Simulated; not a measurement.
# CH6BNOSi: results and run times by method

CH6BNOSi has 11 atoms, and is taken here as neutral and with spin multiplicity 1. A geometry optimisation at the B3LYP/6-31G level (61 basis functions) took 51 s, on 1 thread of an Arm Neoverse V1. Every run below took under a minute.

Neighbour distances at the start include: Si–O 1.71 Å, Si–N 1.74 Å, Si–C 2.27 Å, B–Si 1.88 Å. Geometry optimisations, run with an electronic-structure code.

| Method | Basis | Energy (hartree) | Dipole (D) | Wall time | Hardware |
| --- | --- | --- | --- | --- | --- |
| PBE-D4 | def2-SVP (104 functions) | −485.40532 | 2.70 | 31 s | 4 threads, Arm Neoverse V2 |
| B3LYP | 6-31G (61 functions) | −485.90296 | 2.71 | 51 s | 1 thread, Arm Neoverse V1 |

No ratio is drawn from the two times, since the runs differ in hardware and settings.

The B3LYP/6-31G run was launched with `dft run input.yaml --threads 1 --pin off --max-ram 2048MiB --backend cpu --events-out ev --progress --plain --runs-dir out`.

Times are wall-clock times, each measured once on a host shared with other jobs, which makes it rough. The program was a development build of December 2026, and later builds may differ in speed. Unless noted, its times include a search for a lower state from other starts. The results hold for the settings shown, and need not be converged.
